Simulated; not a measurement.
# Timings for SiHClF: PBE, CCSD(T) and more

SiHClF (SMILES F[SiH-]Cl) has 4 atoms, and is taken here with a charge of −1 and with spin multiplicity 1. A run at the CCSD(T)/def2-TZVPPD level (156 basis functions) took 17 s, on 2 threads of an Arm Neoverse V1. Every run below took under a minute.

Neighbour distances: Si–Cl 2.24 Å, Si–F 1.67 Å, Si–H 1.55 Å. Single points, computed with an electronic-structure code. Settings: def2-TZVPPD (156 functions). Each run used 2 threads of an Arm Neoverse V1.

| Method | Energy (hartree) | Correlation energy (hartree) | HOMO–LUMO gap (eV) | Wall time | Notes |
| --- | --- | --- | --- | --- | --- |
| PBE-D4 | −849.91142 | – | – | 1.4 s |  |
| r²SCAN-D4 | −850.23966 | – | – | 3.0 s |  |
| B3LYP-D4 | −850.38493 | – | – | 2.1 s |  |
| PBE0-D4 | −849.97116 | – | 4.56 | 1.9 s |  |
| ωB97M-V | −850.27535 | – | – | 6.5 s |  |
| CCSD(T) | −849.25734 | −0.62421 | – | 17 s | 11 frozen orbitals |

On like hardware and at like settings, r²SCAN-D4 took about 2.2 times as long as PBE-D4, ωB97M-V about 4.8 times and CCSD(T) about 12 times.

The CCSD(T) run was launched with `dft run in.yaml --threads 2 --pin off --events-out ev --progress --plain --max-ram 4352MiB`.

Times are wall-clock times, each measured once on a shared host, where other jobs can slow it. The program was a development build of December 2026, and later builds may differ in speed. Unless noted, its times include a search for a lower state from other starts. Results belong to these settings; their convergence is not shown here.
